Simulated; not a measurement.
How long does HSE06 take for BeSi11N15?

The system is a supercell of composition BeSi11N15 with a charge of +1 per cell. A run at the HSE06 level (27 atoms, 1×1×1 shifted k mesh) took 6.3 s, on 8 threads of an Intel Xeon 6975P-C (Granite Rapids). Every run below took under ten seconds.

Cell: 27 atoms, edges of 7.663, 7.663 and 5.852 Å, angles of 90°, 90° and 120°, 11.02 Å³ per atom. Single points with forces, run with an electronic-structure code. Settings: a 1×1×1 shifted k mesh; no spin polarisation. Each run used 8 threads of an Intel Xeon 6975P-C (Granite Rapids).

Method  Basis                         Gap (eV)  Largest force (eV/Å)  Wall time
LDA     PAW (an earlier set), 420 eV  0.42      0.267                 0.98 s
PBEsol  PAW (an earlier set), 420 eV  0.42      0.086                 1.0 s
r²SCAN  PAW (an earlier set), 500 eV  0.48      0.415                 2.0 s
HSE06   PAW (an earlier set), 420 eV  1.13      1.070                 6.3 s

On like hardware and at like settings, HSE06 took about 6.1 times as long as PBEsol. No ratio to PBEsol is drawn for r²SCAN, since the runs differ in settings. From LDA to HSE06 the gap goes from 0.42 to 1.13 eV.

The HSE06 run was launched with:
    dft run input.yaml --threads 8 --pin off --max-ram 18841MiB --backend cpu --events-out ev --progress --plain --runs-dir out

Times are wall-clock times, each measured once on a host shared with other jobs, which makes it rough. The times of the program are those of a development build of December 2026. Gaps lie between the cell's highest filled and lowest empty level on the k mesh. The 1×1×1 mesh is coarse, and a denser one would cost more. Results belong to these settings; their convergence is not shown here.
